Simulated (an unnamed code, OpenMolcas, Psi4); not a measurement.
# The cost of calculations on SiNH4OCl

SiNH4OCl has 8 atoms, and is taken here with a charge of +1 and with spin multiplicity 2. A run at the CCSD(T)/def2-SVP level (84 basis functions) finished in the unnamed code.

Neighbour distances include: Si–Cl 2.06 Å, Si–O 1.63 Å, Si–N 1.70 Å, Si–H 1.47 Å. Single points, computed with Psi4 1.11. Settings: 6-31G* (72 functions); unrestricted.

| Method | Energy (hartree) | Correlation energy (hartree) | Wall time | Hardware | Notes |
| --- | --- | --- | --- | --- | --- |
| PBE | −881.29560 | – | 37 s | 1 thread, AMD EPYC 7R43 (Zen 3) | also forces |
| r²SCAN | −881.65803 | – | 1.8 min | 1 thread, Intel Xeon Platinum 8259CL (Cascade Lake) | also forces |
| HF | −879.82096 | – | 6.3 s | 1 thread, AMD EPYC 7R43 (Zen 3) | also forces |
| HSE06 | −881.40340 | – | 77 s | 1 thread, AMD EPYC 7R43 (Zen 3) |  |
| PBE0 | −881.35809 | – | 51 s | 1 thread, Intel Xeon Platinum 8259CL (Cascade Lake) | also forces |
| ωB97M-V | −881.68445 | – | 3.8 min | 1 thread, Intel Xeon 6975P-C (Granite Rapids) |  |
| B2PLYP | −881.36729 | – | 21 s | 1 thread, Intel Xeon 6975P-C (Granite Rapids) | 12 frozen orbitals; density fitting for correlation |
| MP2 | −880.32882 | −0.50786 | 5.4 s | 1 thread, AMD EPYC 7R43 (Zen 3) | 12 frozen orbitals |
| MP3 | −880.36140 | −0.54044 | 5.4 s | 1 thread, Intel Xeon 6975P-C (Granite Rapids) | 12 frozen orbitals |
| CCSD | −880.37203 | −0.55108 | 39 s | 1 thread, AMD EPYC 7R43 (Zen 3) | 12 frozen orbitals |
| CCSD(T) | −880.38383 | −0.56287 | 60 s | 1 thread, AMD EPYC 7R43 (Zen 3) | 12 frozen orbitals |

On like hardware and at like settings, CCSD(T) took about 11 times as long as MP2. No ratio to MP2 is drawn for MP3, since the runs differ in hardware. MP2 gives 90 % of the correlation energy of CCSD(T).

The geometry is the same as above. Single points, run with OpenMolcas 26.06. Settings: 6-31G* (72 functions). Each one ran with 1 thread of an AMD EPYC 7R43 (Zen 3).

| Method | Energy (hartree) | Notes |
| --- | --- | --- |
| PBE | −881.29560 | unrestricted |
| r²SCAN | −881.65811 | unrestricted |
| HF | −879.82096 | unrestricted |
| PBE0 | −881.35809 | unrestricted |
| CCSD(T) | −880.38381 | 12 frozen orbitals; restricted open-shell |

Another geometry was used too. Neighbour distances include: Si–Cl 2.05 Å, Si–O 1.60 Å, Si–N 1.84 Å, Si–H 1.46 Å. Single points, computed with the unnamed code. Settings: def2-SVP (84 functions); unrestricted. Hardware for each run: 1 thread of an Arm Neoverse V2.

| Method | Energy (hartree) | Correlation energy (hartree) | Notes |
| --- | --- | --- | --- |
| PBE | −881.03312 | – |  |
| r²SCAN | −881.40037 | – |  |
| HF | −879.56167 | – |  |
| PBE0-D4 | −881.10568 | – |  |
| B2PLYP | −881.12074 | – | 12 frozen orbitals |
| MP2 | −880.10674 | −0.54507 | 12 frozen orbitals |
| CCSD(T) | −880.16389 | −0.60222 | 12 frozen orbitals |

No ratio to PBE is drawn for the higher levels, because of different settings or searches for a lower state. MP2 gives 91 % of the correlation energy of CCSD(T).

The CCSD(T)/def2-SVP run was launched with `dft run run.yaml --threads 1 --pin off --max-ram 3480MiB --events-out events.jsonl --progress --plain --runs-dir runs`.

Times are wall-clock times, each measured once on a shared host, where other jobs can slow it. The unnamed code was a development build of December 2026. The results hold for the settings shown, and need not be converged.
